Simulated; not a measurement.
# What PBE and CCSD(T) cost for Si2Te

Si2Te has 3 atoms, and is taken here as neutral and with spin multiplicity 5, which need not be its ground state. A run at the CCSD(T)/def2-TZVPP level (134 basis functions) needed 12 s, on one NVIDIA H100 GPU and 2 threads of an AMD EPYC 7R13 (Zen 3), building on an earlier run. Every run below took under a minute.

Neighbour distances: Si–Te 2.57 Å, Si–Si 2.33 Å. Single points, run with an electronic-structure code. Settings: unrestricted; no search from other starts.

| Method | Basis | Energy (hartree) | Correlation energy (hartree) | Wall time | Hardware | Notes |
| --- | --- | --- | --- | --- | --- | --- |
| PBE-D4 | def2-TZVP (124 functions) | −846.60683 | – | 2.1 s | 2 threads, AMD EPYC 7R13 (Zen 3) | core potential; started from an earlier run |
| revPBE-D4 | def2-TZVP (124 functions) | −846.83976 | – | 1.9 s | 2 threads, AMD EPYC 7R13 (Zen 3) | core potential; started from an earlier run |
| r²SCAN-D4 | def2-TZVP (124 functions) | −846.95027 | – | 4.9 s | 2 threads, AMD EPYC 7R13 (Zen 3) | core potential; started from an earlier run |
| HF | STO-3G (45 functions) | −7118.20610 | – | 0.50 s | 2 threads, AMD EPYC 7R13 (Zen 3) |  |
| B3LYP-D4 | def2-TZVP (124 functions) | −847.01813 | – | 2.7 s | 2 threads, AMD EPYC 7R13 (Zen 3) | core potential; started from an earlier run |
| HSE06-D4 | def2-TZVP (124 functions) | −846.65617 | – | 2.9 s | 2 threads, AMD EPYC 7R13 (Zen 3) | core potential; started from an earlier run |
| ωB97X-V | def2-TZVP (124 functions) | −846.75817 | – | 17 s | 2 threads, AMD EPYC 7R13 (Zen 3) | core potential; started from an earlier run |
| MP2 | def2-TZVP (124 functions) | −845.38774 | −0.61086 | 2.4 s | 2 threads, AMD EPYC 7R13 (Zen 3) | 14 frozen orbitals; core potential; started from an earlier run |
| RPA@PBE | def2-TZVP (124 functions) | −845.61954 | −0.88294 | 3.0 s | 2 threads, AMD EPYC 7R13 (Zen 3) | 14 frozen orbitals; core potential; started from an earlier run |
| CCSD(T) | def2-TZVPP (134 functions) | −845.41182 | −0.63480 | 12 s | 1 × NVIDIA H100 + 2 threads, AMD EPYC 7R13 (Zen 3) | 14 frozen orbitals; core potential; started from an earlier run |

No ratio to PBE-D4/def2-TZVP is drawn for the higher levels, because of different hardware or settings or a start from an earlier run.

The CCSD(T)/def2-TZVPP run was launched with `dft run in.yaml --threads 2 --pin off --events-out ev --progress --plain --max-ram 32768MiB --backend cuda --devices 0, --max-vram 18GiB`.

Times are wall-clock times, each measured once on a shared host, where other jobs can slow it. Other jobs may have used the GPU too. The program was a development build of December 2026, and later builds may differ in speed. The results hold for the settings shown, and need not be converged.
